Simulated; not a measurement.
# SiNH2S2F: results and run times by method

SiNH2S2F (SMILES N[Si]1(F)SS1) has 7 atoms, and is taken here as neutral and with spin multiplicity 1. A run at the CCSD(T)/def2-TZVPP level (216 basis functions) needed 2.0 min, on 2 threads of an Arm Neoverse V2.

Neighbour distances include: S–S 2.19 Å, Si–S 2.08 Å, Si–F 1.58 Å, Si–N 1.67 Å. Single points, run with an electronic-structure code. Hardware for each run: 2 threads of an Arm Neoverse V2.

| Method | Basis | Energy (hartree) | Correlation energy (hartree) | HOMO–LUMO gap (eV) | Dipole (D) | Wall time | Notes |
| --- | --- | --- | --- | --- | --- | --- | --- |
| BLYP-D4 | def2-TZVPP (216 functions) | −1241.91378 | – | 2.35 | – | 3.0 s |  |
| revPBE-D4 | def2-TZVPP (216 functions) | −1241.68756 | – | 2.42 | – | 2.8 s |  |
| B97M-V | def2-TZVPP (216 functions) | −1241.60714 | – | 2.95 | – | 12 s |  |
| r²SCAN-D4 | def2-TZVPP (216 functions) | −1241.78148 | – | 2.75 | 3.21 | 7.0 s | also forces |
| HSE06-D4 | def2-TZVPP (216 functions) | −1241.35039 | – | 3.74 | – | 4.8 s |  |
| LC-ωPBE | def2-TZVPP (216 functions) | −1241.51021 | – | 9.50 | – | 3.5 s |  |
| PBE0-D4 | def2-TZVPP (216 functions) | −1241.37826 | – | 4.52 | – | 4.4 s |  |
| B2PLYP | def2-TZVPP (216 functions) | −1241.46079 | – | – | – | 7.5 s | 17 frozen orbitals |
| MP2 | def2-QZVPP (384 functions) | −1240.32610 | −0.99178 | – | – | 22 s | 17 frozen orbitals |
| RPA@PBE | def2-TZVPP (216 functions) | −1240.67207 | −1.44139 | – | – | 6.5 s | 17 frozen orbitals |
| CCSD(T) | def2-TZVPP (216 functions) | −1240.28034 | −0.98501 | – | – | 2.0 min | 17 frozen orbitals |

On like hardware and at like settings, B2PLYP/def2-TZVPP took about 2.5 times as long as BLYP-D4/def2-TZVPP, RPA@PBE/def2-TZVPP about 2.2 times and CCSD(T)/def2-TZVPP about 40 times. No ratio to BLYP-D4/def2-TZVPP is drawn for r²SCAN-D4/def2-TZVPP or MP2/def2-QZVPP, since the runs differ in settings.

The CCSD(T)/def2-TZVPP run was launched with `dft run in.yaml --threads 2 --pin off --events-out ev --progress --plain --max-ram 4352MiB`.

Times are wall-clock times, each measured once on a shared host, where other jobs can slow it. The times of the program are those of a development build of December 2026. Unless noted, its times include a search for a lower state from other starts. Results belong to these settings; their convergence is not shown here.
